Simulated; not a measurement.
# Ge2Sb at 3 levels of theory: results, times and hardware

Ge2Sb has 3 atoms, and is taken here with a charge of −1 and with spin multiplicity 3, which need not be its ground state. A run at the PBE0-D4/def2-TZVPD level (164 basis functions) finished in 18 s, on 4 threads of an Arm Neoverse V1.

Neighbour distances: Ge–Sb 2.54 to 2.55 Å, Ge–Ge 2.58 Å. Single points, computed with an electronic-structure code. Settings: def2-TZVPD (164 functions); unrestricted; no search from other starts; core potential. Each one ran with 4 threads of an Arm Neoverse V1.
- PBE-D4 (started from an earlier run): 7.0 s; energy −4393.70227 hartree
- r²SCAN-D4 (started from an earlier run): 26 s; energy −4394.39801 hartree
- PBE0-D4: 18 s; energy −4393.80787 hartree

No ratio to PBE-D4 is drawn for r²SCAN-D4 or PBE0-D4, because of different settings or a start from an earlier run. The highest filled level lies above zero in at least one run, where the extra charge is then held only by the finite basis.

The PBE0-D4 run was launched with `dft run in.yaml --threads 4 --pin off --events-out ev --progress --plain --max-ram 3916MiB`.

Each time is the wall time of a single run on a shared host, where other jobs can slow it. The times of the program are those of a development build of December 2026. Results belong to these settings; their convergence is not shown here.
